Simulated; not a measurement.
# What PBEsol and r²SCAN cost for Na4SrCaSi2

The system is a crystal of composition Na4SrCaSi2. A run at the r²SCAN+rVV10 level (8 atoms, 5×5×4 k mesh) needed 40 s, on 4 threads of an Intel Xeon at 2.7 GHz. Every run below took under a minute.

Cell: 8 atoms, space group P-4m2, edges of 5.299, 5.299 and 7.432 Å, angles of 90°, 26.09 Å³ per atom. Single points with forces and stress, computed with an electronic-structure code. Settings: a 5×5×4 k mesh; no spin polarisation. Each run used 4 threads of an Intel Xeon at 2.7 GHz.
- PBEsol (plane waves to 420 eV with PAW; also fields on a grid): 7.0 s; gap 0.12 eV, pressure −0.9 GPa, largest force 0.102 eV/Å
- r²SCAN+rVV10 (plane waves to 500 eV with PAW; also Bader charges and populations): 40 s; gap 0.39 eV, pressure −0.7 GPa, largest force 0.108 eV/Å

No cost ratio is given, since the runs differ in settings.

The r²SCAN+rVV10 run was launched with `dft run input.yaml --threads 4 --pin off --max-ram 11264MiB --backend cpu --events-out ev --progress --plain --runs-dir out`.

Times are wall-clock times, each measured once on a shared host, where other jobs can slow it. The program was a development build of December 2026, and later builds may differ in speed. Gaps are read on the k mesh, which can miss the band edges. The results hold for the settings shown, and need not be converged.
